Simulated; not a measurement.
# Timings for CH6BSi: PBE, CCSD(T) and more

CH6BSi (SMILES B[CH-][SiH3]) has 9 atoms, and is taken here with a charge of −1 and with spin multiplicity 1. A run at the CCSD(T)/def2-TZVPPD level (224 basis functions) took 68 s, on 2 threads of an Arm Neoverse V1.

Neighbour distances include: Si–C 1.80 Å, B–C 1.46 Å, Si–H 1.50 to 1.52 Å, C–H 1.09 Å. Single points, run with an electronic-structure code. Settings: def2-TZVPPD (224 functions). Each one ran with 2 threads of an Arm Neoverse V1.

| Method | Energy (hartree) | Correlation energy (hartree) | HOMO–LUMO gap (eV) | Wall time | Notes |
| --- | --- | --- | --- | --- | --- |
| PBE-D4 | −355.84346 | – | – | 2.6 s |  |
| r²SCAN-D4 | −356.02553 | – | – | 5.5 s |  |
| B3LYP-D4 | −356.14657 | – | – | 4.0 s |  |
| PBE0-D4 | −355.88726 | – | 4.66 | 3.4 s |  |
| ωB97M-V | −356.02619 | – | – | 12 s |  |
| CCSD(T) | −355.48806 | −0.49419 | – | 68 s | 7 frozen orbitals |

With matching settings and hardware, r²SCAN-D4 took about 2.1 times as long as PBE-D4, ωB97M-V about 4.6 times and CCSD(T) about 26 times.

The CCSD(T) run was launched with `dft run in.yaml --threads 2 --pin off --events-out ev --progress --plain --max-ram 4352MiB`.

Times are wall-clock times, each measured once on a shared host, where other jobs can slow it. The times of the program are those of a development build of December 2026. Unless noted, its times include a search for a lower state from other starts. Results belong to these settings; their convergence is not shown here.
